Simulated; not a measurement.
# Timings for CH2AlCl2: PBE, CCSD(T) and more

CH2AlCl2 has 6 atoms, and is taken here with a charge of +1 and with spin multiplicity 1. A run at the CCSD(T)/def2-TZVPP level (185 basis functions) finished in 71 s, on 2 threads of an Arm Neoverse V1. Every run below took under five minutes.

Neighbour distances: C–Cl 1.58 Å, Al–C 1.92 Å, Cl–H 1.28 Å, Al–H 1.56 Å. No bond of normal length joins HCl and CHAlCl, which come within 3.20 Å. Single points, run with an electronic-structure code. Settings: def2-TZVPP (185 functions). Each one ran with 2 threads of an Arm Neoverse V1.

| Method | Energy (hartree) | Correlation energy (hartree) | HOMO–LUMO gap (eV) | Wall time | Notes |
| --- | --- | --- | --- | --- | --- |
| PBE-D4 | −1201.20250 | – | – | 3.3 s |  |
| r²SCAN-D4 | −1201.63996 | – | – | 6.5 s |  |
| B3LYP-D4 | −1201.81636 | – | – | 4.8 s |  |
| PBE0-D4 | −1201.28655 | – | 2.12 | 5.5 s |  |
| ωB97M-V | −1201.67145 | – | – | 33 s |  |
| CCSD(T) | −1200.25463 | −0.67635 | – | 71 s | 16 frozen orbitals |

On like hardware and at like settings, r²SCAN-D4 took about 2.0 times as long as PBE-D4, ωB97M-V about 10 times and CCSD(T) about 21 times.

The CCSD(T) run was launched with `dft run in.yaml --threads 2 --pin off --events-out ev --progress --plain --max-ram 4352MiB`.

Times are wall-clock times, each measured once on a host shared with other jobs, which makes it rough. The program was a development build of December 2026, and later builds may differ in speed. Unless noted, its times include a search for a lower state from other starts. The results hold for the settings shown, and need not be converged.
